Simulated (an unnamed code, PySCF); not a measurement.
# The cost of calculations on C4H7B

C4H7B (SMILES BCC#CC) has 12 atoms, and is taken here as neutral and with spin multiplicity 1. A run at the MP2/def2-TZVPP level (253 basis functions) needed 12 s in the unnamed code, on 2 threads of an AMD EPYC (Zen 3).

Neighbour distances: C–C 1.21 to 1.46 Å, B–C 1.57 Å, C–H 1.10 to 1.12 Å, B–H 1.21 Å. Single points, computed with the unnamed code. Each one ran with 2 threads of an AMD EPYC (Zen 3).
- MP2 (def2-TZVPP, 253 functions; 5 frozen orbitals): 12 s; energy −180.96595 hartree, correlation energy −0.74537 hartree
- CCSD(T) (def2-SVP, 105 functions; 5 frozen orbitals): 17 s; energy −180.71444 hartree, correlation energy −0.69032 hartree

No ratio is drawn from the two times, since the runs differ in settings.

Another geometry was used too. Neighbour distances: C–C 1.21 to 1.45 Å, B–C 1.57 Å, C–H 1.10 to 1.11 Å, B–H 1.21 Å. NMR calculation, computed with PySCF 2.14.0 (with in-house routines). Settings: pcSseg-2 (278 functions); density fitting; PBE0. Result: mean C shielding 134.8 ppm, mean H shielding 27.50 ppm, HOMO–LUMO gap 5.53 eV.

Another geometry was used too. Neighbour distances: C–C 1.20 to 1.45 Å, B–C 1.57 Å, C–H 1.09 to 1.10 Å, B–H 1.17 Å. Single point, computed with the unnamed code. Settings: def2-SVP (105 functions); no search from other starts. r²SCAN-D4 took 2.9 s on 2 threads of an AMD EPYC (Zen 3). Result: energy −181.13973 hartree, HOMO–LUMO gap 3.87 eV.

The MP2/def2-TZVPP run was launched with `dft run input.yaml --threads 2 --pin off --max-ram 5220MiB --events-out events.jsonl --progress --plain --runs-dir runs`.

Each time is the wall time of a single run on a host shared with other jobs, which makes it rough. The unnamed code was a development build of December 2026, and later builds may differ in speed. Unless noted, its times include a search for a lower state from other starts. The results hold for the settings shown, and need not be converged.
